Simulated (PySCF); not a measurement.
# CH8FNSi2: results and run times by method

CH8FNSi2 (SMILES C[Si](N)(F)[SiH3]) has 13 atoms, and is taken here as neutral and with spin multiplicity 1. An NMR calculation at the PBE0/pcSseg-1 level (139 basis functions) finished in 12 s in PySCF, on 1 thread of an Arm Neoverse V1. Every run below took under a minute.

Neighbour distances include: Si–Si 2.31 Å, Si–F 1.63 Å, Si–N 1.73 Å, Si–C 1.90 Å. NMR calculations, run with PySCF 2.14.0 (with in-house routines). Settings: density fitting. Each run used 1 thread of an Arm Neoverse V1.

| Method | Basis | Mean C shielding (ppm) | Mean H shielding (ppm) | HOMO–LUMO gap (eV) | Wall time | Notes |
| --- | --- | --- | --- | --- | --- | --- |
| KT2 | 3-21G (69 functions) | 200.5 | 31.84 | 5.08 | 8.1 s | continuum solvent, dichloromethane |
| OPBE | pcSseg-1 (139 functions) | 181.1 | 30.18 | 5.29 | 17 s |  |
| PBE0 | pcSseg-1 (139 functions) | 180.3 | 30.24 | 7.32 | 12 s | also field gradients |

No ratio to KT2/3-21G is drawn for PBE0/pcSseg-1, since the runs differ in settings.

Each time is the wall time of a single run on a shared host, where other jobs can slow it. The results hold for the settings shown, and need not be converged.
